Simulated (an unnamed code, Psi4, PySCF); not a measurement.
# How long does CCSD(T) take for C2H6Se?

C2H6Se (SMILES C[Se]C) has 9 atoms, and is taken here as neutral and with spin multiplicity 1. A run at the CCSD(T)/cc-pVDZ level (85 basis functions) took 12 s in the unnamed code, on 1 thread of an Intel Xeon 6975P-C (Granite Rapids).

Neighbour distances: C–Se 1.94 Å, C–H 1.09 Å. Single points, run with the unnamed code. Settings: cc-pVDZ (85 functions). Each run used 1 thread of an Intel Xeon 6975P-C (Granite Rapids).

| Method | Energy (hartree) | Correlation energy (hartree) | HOMO–LUMO gap (eV) | Wall time | Notes |
| --- | --- | --- | --- | --- | --- |
| PBE | −2480.85927 | – | 4.59 | 3.9 s |  |
| revPBE | −2481.11773 | – | 4.63 | 3.9 s |  |
| r²SCAN | −2481.27610 | – | 5.10 | 6.6 s |  |
| HF | −2479.03677 | – | 12.91 | 2.0 s |  |
| B3LYP | −2481.37893 | – | 6.23 | 4.5 s |  |
| HSE06 | −2480.95535 | – | 5.95 | 4.8 s |  |
| ωB97M-V | −2481.14523 | – | 10.94 | 27 s |  |
| B2PLYP | −2480.81660 | – | – | 6.6 s | 11 frozen orbitals |
| MP2 | −2479.46783 | −0.43106 | – | 2.4 s | 11 frozen orbitals |
| RPA@PBE | −2479.73872 | −0.72804 | – | 6.3 s | 11 frozen orbitals |
| CCSD(T) | −2479.52515 | −0.48838 | – | 12 s | 11 frozen orbitals |

With matching settings and hardware, B2PLYP took about 1.7 times as long as PBE, MP2 about 0.60 times and RPA@PBE about 1.6 times. A ratio under one can come from fewer iterations or a quieter host. No ratio to PBE is drawn for CCSD(T), since the runs differ in settings. MP2 gives 88 % of the correlation energy of CCSD(T).

The geometry is the same as above. Single points, run with Psi4 1.11. Settings: cc-pVDZ (85 functions).

| Method | Energy (hartree) | Correlation energy (hartree) | HOMO–LUMO gap (eV) | Dipole (D) | Hardware | Notes |
| --- | --- | --- | --- | --- | --- | --- |
| PBE | −2480.85927 | – | 4.59 | 1.37 | 1 thread, Intel Xeon 6975P-C (Granite Rapids) | also forces |
| r²SCAN | −2481.27577 | – | 5.10 | 1.49 | 1 thread, Intel Xeon 6975P-C (Granite Rapids) | also forces |
| HF | −2479.03677 | – | 12.91 | 1.58 | 1 thread, Intel Xeon 6975P-C (Granite Rapids) |  |
| ωB97M-V | −2481.14522 | – | 10.95 | 1.38 | 1 thread, Intel Xeon Platinum 8488C (Sapphire Rapids) |  |
| DSD-PBEP86 | −2480.24902 | – | – | – | 1 thread, Intel Xeon Platinum 8488C (Sapphire Rapids) | 11 frozen orbitals; density fitting for correlation |
| MP2 | −2479.46783 | −0.43106 | – | – | 1 thread, Intel Xeon 6975P-C (Granite Rapids) | 11 frozen orbitals |
| MP3 | −2479.50552 | −0.46874 | – | – | 1 thread, Intel Xeon Platinum 8488C (Sapphire Rapids) | 11 frozen orbitals |
| CCSD | −2479.51161 | −0.47484 | – | – | 1 thread, Intel Xeon 6975P-C (Granite Rapids) | 11 frozen orbitals |

MP2 gives 91 % of the correlation energy of CCSD.

Neighbour distances at the start: C–Se 1.96 Å, C–H 1.11 Å. Geometry optimisations, computed with the unnamed code.

| Method | Basis | Energy (hartree) | Dipole (D) | Wall time | Hardware | Notes |
| --- | --- | --- | --- | --- | --- | --- |
| PBE-D4 | def2-SVP (90 functions) | −2480.54318 | 1.34 | 4.7 s | 2 threads, Arm Neoverse V2 |  |
| r²SCAN-D4 | def2-TZVPP (194 functions) | −2481.34099 | 1.58 | 22 s | 4 threads, Intel Xeon Platinum 8259CL (Cascade Lake) |  |
| B3LYP-D4 | def2-TZVPP (194 functions) | −2481.45692 | 1.49 | 20 s | 4 threads, Intel Xeon Platinum 8259CL (Cascade Lake) |  |
| B2PLYP | def2-TZVPP (194 functions) | −2480.94535 | – | 42 s | 4 threads, Intel Xeon Platinum 8488C (Sapphire Rapids) | 11 frozen orbitals |

No ratio to PBE-D4/def2-SVP is drawn for r²SCAN-D4/def2-TZVPP, B3LYP-D4/def2-TZVPP or B2PLYP/def2-TZVPP, since the runs differ in hardware and settings.

Neighbour distances: C–Se 1.94 Å, C–H 1.09 Å. Single points, computed with PySCF 2.14.0. Settings: cc-pVDZ (85 functions).

| Method | Energy (hartree) | Correlation energy (hartree) | HOMO–LUMO gap (eV) | Dipole (D) | Hardware | Notes |
| --- | --- | --- | --- | --- | --- | --- |
| PBE | −2480.85927 | – | 4.59 | 1.37 | 1 thread, Arm Neoverse V1 |  |
| r²SCAN | −2481.27609 | – | 5.10 | 1.49 | 1 thread, Arm Neoverse V1 |  |
| HF | −2479.03677 | – | 12.91 | 1.58 | 1 thread, Intel Xeon at 2.5 GHz (Skylake/Cascade Lake) | also forces |
| PBE0 | −2480.95746 | – | 6.73 | 1.46 | 1 thread, Arm Neoverse V1 |  |
| B2PLYP | −2480.81660 | – | – | – | 1 thread, Arm Neoverse V1 | 11 frozen orbitals |
| CCSD(T) | −2479.52515 | −0.48838 | – | – | 1 thread, Arm Neoverse V1 | 11 frozen orbitals |

The CCSD(T)/cc-pVDZ (unnamed code) run was launched with `dft run job.yaml --threads 1 --pin off --max-ram 3480MiB --events-out events.jsonl --progress --plain --runs-dir runs`.

Each time is the wall time of a single run on a shared host, where other jobs can slow it. The unnamed code was a development build of December 2026, and later builds may differ in speed. Unless noted, its times include a search for a lower state from other starts. Results belong to these settings; their convergence is not shown here.
